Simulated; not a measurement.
# The cost of calculations on Mo24CS48

The system is a supercell of composition Mo24CS48 with a charge of +1 per cell. A run at the HSE06 level (73 atoms, 1×1×1 shifted k mesh) took 91 s, on one NVIDIA H100 GPU and 4 threads of an AMD EPYC 7R13 (Zen 3), building on an earlier run. Every run below took under five minutes.

Cell: 73 atoms, edges of 10.816, 10.816 and 12.083 Å, angles of 90°, 90° and 120°, 16.77 Å³ per atom. Single points with forces, run with an electronic-structure code. Settings: spin-polarised; total moment held. Each run used one NVIDIA H100 GPU and 4 threads of an AMD EPYC 7R13 (Zen 3).
- PBE (plane waves to 420 eV with PAW (an earlier set); 2×2×2 shifted mesh; started from an earlier run; also populations, field gradients and analysis of states): 32 s; gap 0.22 eV, largest force 0.120 eV/Å, net moment 1.00 μB
- r²SCAN (plane waves to 500 eV with PAW (an earlier set); 1×1×1 shifted mesh): 11 s; gap 0.52 eV, largest force 0.228 eV/Å, net moment 1.00 μB
- HSE06 (plane waves to 420 eV with PAW (an earlier set); 1×1×1 shifted mesh; started from an earlier run; also populations, field gradients and analysis of states): 91 s; largest force 0.571 eV/Å

No ratio to PBE is drawn for r²SCAN or HSE06, since the runs differ in settings. At one k point in this cell, the results of HSE06 may be off.

Times are wall-clock times, each measured once on a shared host, where other jobs can slow it. Other jobs may have used the GPU too. The times of the program are those of a development build of December 2026. With spin, its times can include a search for a lower state. Gaps lie between the cell's highest filled and lowest empty level on the k mesh. Results belong to these settings; their convergence is not shown here.
